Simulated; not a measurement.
# The cost of calculations on ZnH2OCl2

ZnH2OCl2 has 6 atoms, and is taken here as neutral and with spin multiplicity 1. A geometry optimisation at the B3LYP-D4/def2-SVP level (91 basis functions) needed 20 s, on 2 threads of an AMD EPYC 9B45 (Zen 5).

Neighbour distances at the start: Zn–Cl 2.11 Å, Zn–O 1.79 Å, Cl–H 1.34 Å, O–H 0.97 Å. No bond of normal length joins ZnHOCl and HCl, which come within 2.20 Å. Geometry optimisation, computed with an electronic-structure code. Settings: def2-SVP (91 functions). B3LYP-D4 took 20 s on 2 threads of an AMD EPYC 9B45 (Zen 5). Result: energy −2775.82494 hartree, dipole 5.04 D.

Neighbour distances at the start: Zn–Cl 2.10 Å, Zn–O 1.79 Å, Cl–H 1.34 Å, O–H 0.98 Å. No bond of normal length joins ZnHOCl and HCl, which come within 2.20 Å. Geometry optimisation, run with an electronic-structure code. Settings: def2-SVP (91 functions). PBE took 23 s on 2 threads of an Arm Neoverse V2. Result: energy −2775.00311 hartree, dipole 4.28 D.

The B3LYP-D4 run was launched with `dft run input.yaml --threads 2 --pin off --max-ram 3072MiB --backend cpu --events-out ev --progress --plain --runs-dir out`.

Times are wall-clock times, each measured once on a host shared with other jobs, which makes it rough. The times of the program are those of a development build of December 2026. Unless noted, its times include a search for a lower state from other starts. Results belong to these settings; their convergence is not shown here.
